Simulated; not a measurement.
The cost of calculations on Si18CN24

The system is a supercell of composition Si18CN24 with a charge of −1 per cell. A run at the HSE06 level (43 atoms, 1×1×1 shifted k mesh) took 35 s, on 8 threads of an Intel Xeon 6975P-C (Granite Rapids), building on an earlier run. Every run below took under a minute.

Cell: 43 atoms, edges of 7.663, 7.663 and 8.778 Å, angles of 90°, 90° and 120°, 10.38 Å³ per atom. Single points with forces, run with an electronic-structure code. Settings: spin-polarised; total moment held. Each run used 8 threads of an Intel Xeon 6975P-C (Granite Rapids).

Method  Basis                         k mesh         Gap (eV)  Largest force (eV/Å)  Net moment (μB)  Wall time  Notes
PBE     PAW (an earlier set), 420 eV  2×2×2 shifted  1.26      0.225                 1.00             9.5 s      started from an earlier run; also populations, field gradients and analysis of states
r²SCAN  PAW (an earlier set), 500 eV  1×1×1 shifted  2.01      0.193                 1.00             7.3 s
HSE06   PAW (an earlier set), 420 eV  1×1×1 shifted  2.88      0.471                 1.00             35 s       started from an earlier run; also populations, field gradients and analysis of states

No ratio to PBE is drawn for r²SCAN or HSE06, since the runs differ in settings.

The HSE06 run was launched with:
    dft run input.yaml --threads 8 --pin off --max-ram 18841MiB --backend cpu --events-out ev --progress --plain --runs-dir out

Each time is the wall time of a single run on a host shared with other jobs, which makes it rough. The times of the program are those of a development build of December 2026. With spin, its times can include a search for a lower state. Gaps lie between the cell's highest filled and lowest empty level on the k mesh. The 1×1×1 mesh is coarse, and a denser one would cost more. Results belong to these settings; their convergence is not shown here.
